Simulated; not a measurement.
# What PBE and CCSDT(Q) cost for AlGeSi

AlGeSi has 3 atoms, and is taken here with a charge of +1 and with spin multiplicity 5, which need not be its ground state. A run at the CCSDT(Q)/cc-pVTZ level (111 basis functions) needed 11 s, on one NVIDIA H100 GPU and 2 threads of an AMD EPYC 7R13 (Zen 3). Every run below took under a minute.

Neighbour distances: Ge–Si 2.30 Å, Al–Ge 2.51 Å, Al–Si 2.46 Å. Single points, computed with an electronic-structure code. Settings: cc-pVTZ (111 functions); unrestricted.

| Method | Energy (hartree) | Correlation energy (hartree) | Wall time | Hardware | Notes |
| --- | --- | --- | --- | --- | --- |
| PBE | −2608.02166 | – | 2.6 s | 1 × NVIDIA H100 + 2 threads, AMD EPYC 7R13 (Zen 3) |  |
| B97M-V | −2608.08714 | – | 4.1 s | 1 × NVIDIA H100 + 2 threads, AMD EPYC 7R13 (Zen 3) |  |
| r²SCAN | −2608.54667 | – | 1.9 s | 1 × NVIDIA H100 + 2 threads, AMD EPYC 7R13 (Zen 3) | also forces |
| HF | −2605.95438 | – | 5.5 s | 1 thread, AMD EPYC 7R13 (Zen 3) |  |
| B3LYP | −2608.68842 | – | 1.4 s | 1 × NVIDIA H100 + 2 threads, AMD EPYC 7R13 (Zen 3) |  |
| PBE0 | −2608.11813 | – | 1.5 s | 1 × NVIDIA H100 + 2 threads, AMD EPYC 7R13 (Zen 3) | also forces |
| ωB97M-V | −2608.46223 | – | 3.0 s | 1 × NVIDIA H100 + 2 threads, AMD EPYC 7R13 (Zen 3) | also forces |
| B2PLYP | −2607.96151 | – | 1.6 s | 1 × NVIDIA H100 + 2 threads, AMD EPYC 7R13 (Zen 3) | 24 frozen orbitals |
| RPA@PBE | −2606.30812 | −0.38931 | 2.4 s | 1 × NVIDIA H100 + 2 threads, AMD EPYC 7R13 (Zen 3) | 24 frozen orbitals |
| CCSD(T) | −2606.19154 | −0.23716 | 3.7 s | 1 × NVIDIA H100 + 2 threads, AMD EPYC 7R13 (Zen 3) | 24 frozen orbitals; also forces |
| CCSDT(Q) | −2606.19464 | −0.24026 | 11 s | 1 × NVIDIA H100 + 2 threads, AMD EPYC 7R13 (Zen 3) | 24 frozen orbitals |

No ratio to PBE is drawn for the higher levels, because of different settings or searches for a lower state. CCSDT(Q) lies 3.10 millihartree below CCSD(T).

The CCSDT(Q) run was launched with `dft run in.yaml --threads 2 --pin off --events-out ev --progress --plain --max-ram 16896MiB --backend cuda --devices 0, --max-vram 18GiB`.

Times are wall-clock times, each measured once on a shared host, where other jobs can slow it. Other jobs may have used the GPU too. The program was a development build of December 2026, and later builds may differ in speed. Unless noted, its times include a search for a lower state from other starts. The results hold for the settings shown, and need not be converged.
